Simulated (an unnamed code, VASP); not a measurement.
# How long does r²SCAN take for MgPbO2?

The system is a crystal of composition MgPbO2. A relaxation of cell and atoms at the r²SCAN+rVV10 level (8 atoms, 6×6×6 k mesh) needed 2.8 h in VASP, with 1 MPI rank on an Intel Xeon.

Starting cell: 8 atoms, space group I-42d, edges of 6.037 Å, angles of 129.4°, 129.4° and 74.4°, 16.02 Å³ per atom. Relaxation of cell and atoms, run with VASP 6.6.1. Settings: plane waves to 660 eV with PAW (Mg, O, Pb_d); a 6×6×6 k mesh; no spin polarisation. r²SCAN+rVV10 took 2.8 h with 1 MPI rank on an Intel Xeon. Result: relaxed volume 15.86 Å³/atom, gap 1.53 eV.

The time of r²SCAN+rVV10 includes a first relaxation with PBE, which took 13 min.

Starting cell: 8 atoms, space group I-42d, edges of 6.243 Å, angles of 131.5°, 131.5° and 71.1°, 16.72 Å³ per atom. Relaxation of cell and atoms, run with the unnamed code. Settings: plane waves to 420 eV with PAW; a 6×6×6 k mesh; no spin polarisation; PBEsol. Result: relaxed volume 16.02 Å³/atom, gap 1.20 eV.

Each step of the r²SCAN+rVV10 run was launched with `mpirun -np 1 vasp_std > vasp.out`.

Times are wall-clock times, each measured once on a host shared with other jobs, which makes it rough. Gaps are read on the k mesh, which can miss the band edges. The results hold for the settings shown, and need not be converged.
